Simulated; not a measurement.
# CH2OSe at 8 levels of theory: results, times and hardware

CH2OSe has 5 atoms, and is taken here with a charge of +1 and with spin multiplicity 2. A run at the CCSD(T)/def2-TZVPP level (138 basis functions) needed 87 s, on 2 threads of an Arm Neoverse V2.

Neighbour distances: C–Se 1.75 Å, C–O 1.33 Å, O–H 0.97 Å, C–H 1.09 Å. Single points, computed with an electronic-structure code. Settings: unrestricted. Each one ran with 2 threads of an Arm Neoverse V2.

| Method | Basis | Energy (hartree) | Correlation energy (hartree) | Wall time | Notes |
| --- | --- | --- | --- | --- | --- |
| PBE-D4 | def2-TZVPP (138 functions) | −2515.30827 | – | 3.1 s |  |
| r²SCAN-D4 | def2-TZVPP (138 functions) | −2515.71927 | – | 7.5 s |  |
| B3LYP-D4 | def2-TZVPP (138 functions) | −2515.82793 | – | 3.9 s |  |
| PBE0-D4 | def2-TZVPP (138 functions) | −2515.37942 | – | 2.8 s |  |
| ωB97M-V | def2-TZVPP (138 functions) | −2515.61457 | – | 17 s |  |
| B2PLYP | def2-TZVPP (138 functions) | −2515.32811 | – | 9.5 s | 11 frozen orbitals |
| MP2 | def2-QZVPP (263 functions) | −2514.47888 | −0.95039 | 34 s | 11 frozen orbitals |
| CCSD(T) | def2-TZVPP (138 functions) | −2514.13987 | −0.66399 | 87 s | 11 frozen orbitals |

No ratio to PBE-D4/def2-TZVPP is drawn for the higher levels, because of different settings or searches for a lower state.

The CCSD(T)/def2-TZVPP run was launched with `dft run in.yaml --threads 2 --pin off --events-out ev --progress --plain --max-ram 4352MiB`.

Times are wall-clock times, each measured once on a host shared with other jobs, which makes it rough. The program was a development build of December 2026, and later builds may differ in speed. Unless noted, its times include a search for a lower state from other starts. Results belong to these settings; their convergence is not shown here.
